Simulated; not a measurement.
B2PbO: results and run times by method

B2PbO (SMILES O=B[B]=[Pb]) has 4 atoms, and is taken here as neutral and with spin multiplicity 3, which need not be its ground state. A geometry optimisation at the B3LYP-D4/def2-TZVPP level (143 basis functions) took 16 s, on 4 threads of an Intel Xeon Platinum 8259CL (Cascade Lake). Every run below took under a minute.

Neighbour distances at the start: B–Pb 2.24 Å, B–O 1.22 Å, B–B 1.65 Å. Geometry optimisations, run with an electronic-structure code. Settings: unrestricted; core potential.

Method     Basis                       Energy (hartree)  Dipole (D)  Wall time  Hardware
PBE-D4     def2-SVP (68 functions)     −317.55495        4.99        1.9 s      2 threads, AMD EPYC 9R45 (Zen 5)
r²SCAN-D4  def2-TZVPP (143 functions)  −317.84129        5.36        28 s       4 threads, Intel Xeon Platinum 8259CL (Cascade Lake)
HF         def2-SVP (68 functions)     −315.95474        5.96        4.2 s      2 threads, AMD EPYC 9R45 (Zen 5)
B3LYP-D4   def2-TZVPP (143 functions)  −317.90072        5.49        16 s       4 threads, Intel Xeon Platinum 8259CL (Cascade Lake)
PBE0-D4    def2-TZVPP (143 functions)  −317.66878        5.61        13 s       4 threads, Arm Neoverse V1

No ratio to PBE-D4/def2-SVP is drawn for r²SCAN-D4/def2-TZVPP, B3LYP-D4/def2-TZVPP or PBE0-D4/def2-TZVPP, since the runs differ in hardware and settings.

The B3LYP-D4/def2-TZVPP run was launched with:
    dft run input.yaml --threads 4 --pin off --max-ram 10240MiB --backend cpu --events-out ev --progress --plain --runs-dir out

Each time is the wall time of a single run on a host shared with other jobs, which makes it rough. The program was a development build of December 2026, and later builds may differ in speed. Unless noted, its times include a search for a lower state from other starts. The results hold for the settings shown, and need not be converged.
